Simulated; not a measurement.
# What PBE and B3LYP cost for AlBH5OF

AlBH5OF has 9 atoms, and is taken here as neutral and with spin multiplicity 1. A geometry optimisation at the B3LYP/def2-SVP level (85 basis functions) finished in 1.8 min, on 2 threads of an AMD EPYC 7R43 (Zen 3).

Neighbour distances at the start include: Al–O 1.73 Å, B–O 1.38 Å, Al–H 1.58 Å, F–H 0.93 Å. No bond of normal length joins AlBH4O and HF, which come within 2.21 Å. Geometry optimisation, run with an electronic-structure code. Settings: def2-SVP (85 functions). B3LYP took 1.8 min on 2 threads of an AMD EPYC 7R43 (Zen 3). Result: energy −445.25988 hartree, dipole 3.50 D.

Neighbour distances at the start include: Al–O 1.75 Å, B–O 1.39 Å, Al–H 1.60 Å, F–H 0.93 Å. No bond of normal length joins AlBH4O and HF, which come within 2.21 Å. Geometry optimisation, run with an electronic-structure code. Settings: def2-SVP (85 functions). PBE took 49 s on 2 threads of an Arm Neoverse V1. Result: energy −444.85265 hartree, dipole 2.99 D.

The B3LYP run was launched with `dft run input.yaml --threads 2 --pin off --max-ram 3072MiB --backend cpu --events-out ev --progress --plain --runs-dir out`.

Times are wall-clock times, each measured once on a shared host, where other jobs can slow it. The program was a development build of December 2026, and later builds may differ in speed. Unless noted, its times include a search for a lower state from other starts. Results belong to these settings; their convergence is not shown here.
